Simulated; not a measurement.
# How long does r²SCAN take for C6H9FSi?

C6H9FSi (SMILES CC1=C[SiH2]C(F)=CC1) has 17 atoms, and is taken here as neutral and with spin multiplicity 1. A run at the r²SCAN-D4/def2-SVP level (161 basis functions) needed 1.9 s, on 4 threads of an Arm Neoverse V2. Every run below took under ten seconds.

Neighbour distances include: Si–C 1.87 to 1.88 Å, C–F 1.36 Å, C–C 1.32 to 1.50 Å, Si–H 1.47 Å. Single points, run with an electronic-structure code. Hardware for each run: 4 threads of an Arm Neoverse V2.
- r²SCAN-D4 (def2-SVP, 161 functions; no search from other starts): 1.9 s; energy −622.80679 hartree
- HF (STO-3G, 53 functions): 0.18 s; energy −613.29115 hartree

No cost ratio is given, since the runs differ in settings.

The r²SCAN-D4/def2-SVP run was launched with `dft run input.yaml --threads 4 --pin off --max-ram 7830MiB --events-out events.jsonl --progress --plain --runs-dir runs`.

Each time is the wall time of a single run on a shared host, where other jobs can slow it. The times of the program are those of a development build of December 2026. Unless noted, its times include a search for a lower state from other starts. The results hold for the settings shown, and need not be converged.
